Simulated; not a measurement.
Timings for CH6CuNO3S: PBE and PBE0

CH6CuNO3S has 13 atoms, and is taken here as neutral and with spin multiplicity 1. A run at the PBE0-D4/def2-TZVP level (273 basis functions) needed 6.0 s, on 4 threads of an Arm Neoverse V2, building on an earlier run.

Neighbour distances include: Cu–O 1.94 Å, Cu–N 1.78 Å, C–S 1.61 Å, C–N 1.20 Å. No bond of normal length joins CH2CuNOS, H2O and H2O, which come within 1.80 Å. Single points, run with an electronic-structure code. Settings: def2-TZVP (273 functions); no search from other starts; started from an earlier run. Each run used 4 threads of an Arm Neoverse V2.

Method   Energy (hartree)  HOMO–LUMO gap (eV)  Wall time
PBE-D4   −2360.33711       3.09                3.0 s
PBE0-D4  −2360.34953       5.09                6.0 s

No cost ratio is given, because of a start from an earlier run.

The PBE0-D4 run was launched with:
    dft run in.yaml --threads 4 --pin off --events-out ev --progress --plain --max-ram 4787MiB

Times are wall-clock times, each measured once on a shared host, where other jobs can slow it. The times of the program are those of a development build of December 2026. The results hold for the settings shown, and need not be converged.
